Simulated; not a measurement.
# ScAl3N4: results and run times by method

The system is a crystal of composition ScAl3N4. A run at the r²SCAN level (16 atoms, 4×4×6 k mesh) took 28 s, on 1 thread of an Intel Xeon 6975P-C (Granite Rapids). Every run below took under a minute.

Cell: 16 atoms, space group Pmn2_1, edges of 6.483, 5.610 and 5.065 Å, angles of 90°, 11.51 Å³ per atom. Single points, computed with an electronic-structure code. Settings: a 4×4×6 k mesh; no spin polarisation. Each run used 1 thread of an Intel Xeon 6975P-C (Granite Rapids).
- PBE (plane waves to 420 eV with PAW; started from an earlier run; also analysis of states): 31 s; gap 3.68 eV
- r²SCAN (plane waves to 500 eV with PAW; also forces and stress): 28 s; gap 4.21 eV, pressure −3.7 GPa, largest force 0.118 eV/Å

No ratio is drawn from the two times, since the runs differ in settings.

The r²SCAN run was launched with `dft run input.yaml --threads 1 --pin off --max-ram 2560MiB --backend cpu --events-out ev --progress --plain --runs-dir out`.

Each time is the wall time of a single run on a host shared with other jobs, which makes it rough. The program was a development build of December 2026, and later builds may differ in speed. Gaps are read on the k mesh, which can miss the band edges. The results hold for the settings shown, and need not be converged.
